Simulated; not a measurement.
# How long does CCSD(T) take for Si2H2F?

Si2H2F has 5 atoms, and is taken here as neutral and with spin multiplicity 2. A run at the CCSD(T)/def2-TZVPP level (143 basis functions) took 41 s, on 2 threads of an Arm Neoverse V2.

Neighbour distances: Si–Si 2.13 Å, Si–H 1.49 Å, F–H 0.94 Å. No bond of normal length joins HF and Si2H, which come within 2.57 Å. Single points, computed with an electronic-structure code. Settings: def2-TZVPP (143 functions); unrestricted. Each one ran with 2 threads of an Arm Neoverse V2.

| Method | Energy (hartree) | Correlation energy (hartree) | Wall time | Notes |
| --- | --- | --- | --- | --- |
| PBE-D4 | −679.58671 | – | 4.4 s |  |
| r²SCAN-D4 | −679.87109 | – | 13 s |  |
| B3LYP-D4 | −680.01579 | – | 7.5 s |  |
| PBE0-D4 | −679.63037 | – | 7.5 s |  |
| ωB97M-V | −679.89336 | – | 25 s |  |
| CCSD(T) | −678.92188 | −0.52143 | 41 s | 11 frozen orbitals |

No ratio to PBE-D4 is drawn for the higher levels, because of different settings or searches for a lower state. ⟨S²⟩ of the unrestricted determinant reaches 1.13, against 0.75 for a pure spin state. The T1 diagnostic reaches 0.056, so coupled cluster is less dependable here than usual.

The CCSD(T) run was launched with `dft run in.yaml --threads 2 --pin off --events-out ev --progress --plain --max-ram 4352MiB`.

Times are wall-clock times, each measured once on a shared host, where other jobs can slow it. The program was a development build of December 2026, and later builds may differ in speed. Unless noted, its times include a search for a lower state from other starts. Results belong to these settings; their convergence is not shown here.
